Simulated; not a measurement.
# Timings for In6Sb4Br6: PBE, RPA@PBE and more

In6Sb4Br6 has 16 atoms, and is taken here as neutral and with spin multiplicity 1. A run at the RPA@PBE/def2-SVP level (452 basis functions) took 15 s, on one NVIDIA H100 GPU and 2 threads of an AMD EPYC 7R13 (Zen 3), building on an earlier run.

Neighbour distances include: Sb–Sb 2.89 to 2.93 Å, In–Sb 2.86 to 3.47 Å, In–In 3.27 to 3.46 Å, Sb–Br 2.66 Å. Single points, computed with an electronic-structure code. Settings: def2-SVP (452 functions); no search from other starts; core potential; started from an earlier run. Hardware for each run: one NVIDIA H100 GPU and 2 threads of an AMD EPYC 7R13 (Zen 3).

| Method | Energy (hartree) | Correlation energy (hartree) | HOMO–LUMO gap (eV) | Dipole (D) | Wall time | Notes |
| --- | --- | --- | --- | --- | --- | --- |
| PBE-D4 | −17543.38839 | – | 1.31 | 3.12 | 5.5 s | density fitting; also forces |
| r²SCAN-D4 | −17546.39276 | – | 1.51 | – | 5.5 s | density fitting |
| HF | −17525.53287 | – | 6.56 | – | 3.5 s | density fitting |
| PBE0-D4 | −17543.92582 | – | 2.56 | – | 6.0 s | density fitting |
| MP2 | −17527.90552 | −2.37217 | – | – | 12 s | 94 frozen orbitals |
| RPA@PBE | −17528.82264 | −3.52460 | – | – | 15 s | 94 frozen orbitals |

No ratio to PBE-D4 is drawn for the higher levels, since the runs differ in settings.

The RPA@PBE run was launched with `dft run in.yaml --threads 2 --pin off --events-out ev --progress --plain --max-ram 22528MiB --backend cuda --devices 0, --max-vram 18GiB`.

Times are wall-clock times, each measured once on a host shared with other jobs, which makes it rough. Other jobs may have used the GPU too. The program was a development build of December 2026, and later builds may differ in speed. Results belong to these settings; their convergence is not shown here.
